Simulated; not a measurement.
# What HF and r²SCAN cost for C3H2AlF

C3H2AlF (SMILES C#C[CH-][Al+][F]) has 7 atoms, and is taken here as neutral and with spin multiplicity 1. A run at the r²SCAN-D4/def2-SVP level (84 basis functions) finished in 5.1 s, on 1 thread of an AMD EPYC (Zen 3). Every run below took under ten seconds.

Neighbour distances: Al–F 1.66 Å, Al–C 1.92 Å, C–C 1.21 to 1.41 Å, C–H 1.05 to 1.11 Å. Single points, run with an electronic-structure code. Each run used 1 thread of an AMD EPYC (Zen 3).

| Method | Basis | Energy (hartree) | Wall time | Notes |
| --- | --- | --- | --- | --- |
| r²SCAN-D4 | def2-SVP (84 functions) | −457.31832 | 5.1 s | no search from other starts |
| HF | STO-3G (31 functions) | −450.24011 | 0.72 s |  |

No ratio is drawn from the two times, since the runs differ in settings.

The r²SCAN-D4/def2-SVP run was launched with `dft run input.yaml --threads 1 --pin off --max-ram 2610MiB --events-out events.jsonl --progress --plain --runs-dir runs`.

Times are wall-clock times, each measured once on a shared host, where other jobs can slow it. The program was a development build of December 2026, and later builds may differ in speed. Unless noted, its times include a search for a lower state from other starts. The results hold for the settings shown, and need not be converged.
